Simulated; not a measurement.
# The cost of calculations on Mg8BeGa16O32

The system is a supercell of composition Mg8BeGa16O32. A run at the HSE06 level (57 atoms, 1×1×1 shifted k mesh) took 95 s, on 8 threads of an Intel Xeon 6975P-C (Granite Rapids).

Cell: 57 atoms, edges of 8.360 Å, angles of 90°, 10.25 Å³ per atom. Single point with forces, populations and analysis of states, computed with an electronic-structure code. Settings: plane waves to 420 eV with PAW; a 1×1×1 shifted k mesh; no spin polarisation; symmetry off. HSE06 took 95 s on 8 threads of an Intel Xeon 6975P-C (Granite Rapids). Result: gap 1.74 eV, largest force 0.175 eV/Å.

At one k point in this cell, the results of HSE06 may be off.

Starting cell: 57 atoms, edges of 8.360 Å, angles of 90°, 10.25 Å³ per atom. Its atoms' positions may differ from those above. Relaxation of the atoms, run with an electronic-structure code. Further output: populations. Settings: plane waves to 420 eV with PAW; a 1×1×1 shifted k mesh; no spin polarisation; symmetry off. PBEsol took 36 s on 8 threads of an Intel Xeon Gold 6455B. Result: gap 1.41 eV.

The HSE06 run was launched with `dft run in.yaml --threads 8 --pin off --max-ram 13300MiB --runs-dir r --events-out ev --progress --plain`.

Each time is the wall time of a single run on a shared host, where other jobs can slow it. The program was a development build of December 2026, and later builds may differ in speed. Gaps lie between the cell's highest filled and lowest empty level on the k mesh. The 1×1×1 mesh is coarse, and a denser one would cost more. The results hold for the settings shown, and need not be converged.
